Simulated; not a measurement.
# How long does r²SCAN take for RbCuBr3?

The system is a periodic cell of composition RbCuBr3. A run at the r²SCAN level (5 atoms, 8×8×8 k mesh) needed 3.3 min, on 1 thread of an Arm Neoverse V1.

Cell: 5 atoms, edges of 5.132, 5.154 and 5.147 Å, angles of 90°, 90.1° and 90°, 27.23 Å³ per atom. Single points with forces and stress, run with an electronic-structure code. Settings: an 8×8×8 k mesh; no spin polarisation. Hardware for each run: 1 thread of an Arm Neoverse V1.
- PBE (plane waves to 420 eV with PAW; also populations and fields on a grid): 97 s; no gap, pressure 1.2 GPa, largest force 0.024 eV/Å
- r²SCAN (plane waves to 500 eV with PAW): 3.3 min; no gap, pressure 0.0 GPa, largest force 0.024 eV/Å

No cost ratio is given, since the runs differ in settings.

The r²SCAN run was launched with `dft run input.yaml --threads 1 --pin off --max-ram 2560MiB --backend cpu --events-out ev --progress --plain --runs-dir out`.

Each time is the wall time of a single run on a host shared with other jobs, which makes it rough. The times of the program are those of a development build of December 2026. Results belong to these settings; their convergence is not shown here.
